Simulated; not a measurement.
# Timings for SnBr2Cl2: r²SCAN and PBE0

SnBr2Cl2 (SMILES [Cl][Sn]([Cl])([Br])[Br]) has 5 atoms, and is taken here as neutral and with spin multiplicity 3, which need not be its ground state. A run at the PBE0/def2-SVPD level (168 basis functions) finished in 80 s, on 2 threads of an Arm Neoverse V2. Every run below took under five minutes.

Neighbour distances: Sn–Br 2.46 Å, Sn–Cl 2.32 Å. Single point, computed with an electronic-structure code. Settings: def2-SVPD (168 functions); unrestricted; core potential. PBE0 took 80 s on 2 threads of an Arm Neoverse V2. Result: energy −6281.25828 hartree.

Another geometry was used too. Neighbour distances: Sn–Br 2.53 Å, Sn–Cl 2.33 Å. Single point, run with an electronic-structure code. Settings: def2-SVP (126 functions); unrestricted; no search from other starts; core potential. r²SCAN-D4 took 51 s on 2 threads of an Arm Neoverse V2. Result: energy −6282.16570 hartree.

The PBE0/def2-SVPD run was launched with `dft run input.yaml --threads 2 --pin off --max-ram 6090MiB --events-out events.jsonl --progress --plain --runs-dir runs`.

Each time is the wall time of a single run on a shared host, where other jobs can slow it. The program was a development build of December 2026, and later builds may differ in speed. Unless noted, its times include a search for a lower state from other starts. The results hold for the settings shown, and need not be converged.
